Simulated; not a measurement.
# C5H6N4: results and run times by method

C5H6N4 (SMILES Cc1nncc(C=N)n1) has 15 atoms, and is taken here as neutral and with spin multiplicity 1. A run at the r²SCAN-D4/def2-SVP level (156 basis functions) needed 2.1 s, on 4 threads of an Arm Neoverse V2. Every run below took under ten seconds.

Neighbour distances include: N–N 1.30 Å, C–N 1.26 to 1.33 Å, C–C 1.40 to 1.49 Å, N–H 1.02 Å. Single points, computed with an electronic-structure code. Each run used 4 threads of an Arm Neoverse V2.

| Method | Basis | Energy (hartree) | Wall time | Notes |
| --- | --- | --- | --- | --- |
| r²SCAN-D4 | def2-SVP (156 functions) | −412.55135 | 2.1 s | no search from other starts |
| HF | STO-3G (51 functions) | −405.38242 | 0.22 s |  |

No ratio is drawn from the two times, since the runs differ in settings.

The r²SCAN-D4/def2-SVP run was launched with `dft run input.yaml --threads 4 --pin off --max-ram 7830MiB --events-out events.jsonl --progress --plain --runs-dir runs`.

Times are wall-clock times, each measured once on a shared host, where other jobs can slow it. The program was a development build of December 2026, and later builds may differ in speed. Unless noted, its times include a search for a lower state from other starts. Results belong to these settings; their convergence is not shown here.
